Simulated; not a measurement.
# Timings for As4O6: PBE, PBE0 and more

As4O6 has 10 atoms, and is taken here with a charge of +1 and with spin multiplicity 2. A run at the PBE0-D4/def2-TZVP level (378 basis functions) finished in 28 s, on 4 threads of an Intel Xeon Platinum 8488C (Sapphire Rapids), building on an earlier run. Every run below took under a minute.

Neighbour distances: As–O 1.72 to 1.86 Å, O–O 1.45 Å. Single points, computed with an electronic-structure code. Settings: def2-TZVP (378 functions); unrestricted; no search from other starts; started from an earlier run. Hardware for each run: 4 threads of an Intel Xeon Platinum 8488C (Sapphire Rapids).
- PBE-D4 (also forces): 11 s; energy −9393.08765 hartree
- r²SCAN-D4: 19 s; energy −9394.59301 hartree
- PBE0-D4: 28 s; energy −9393.27370 hartree

No ratio to PBE-D4 is drawn for r²SCAN-D4 or PBE0-D4, since the runs differ in settings.

The PBE0-D4 run was launched with `dft run in.yaml --threads 4 --pin off --events-out ev --progress --plain --max-ram 6963MiB`.

Each time is the wall time of a single run on a host shared with other jobs, which makes it rough. The times of the program are those of a development build of December 2026. The results hold for the settings shown, and need not be converged.
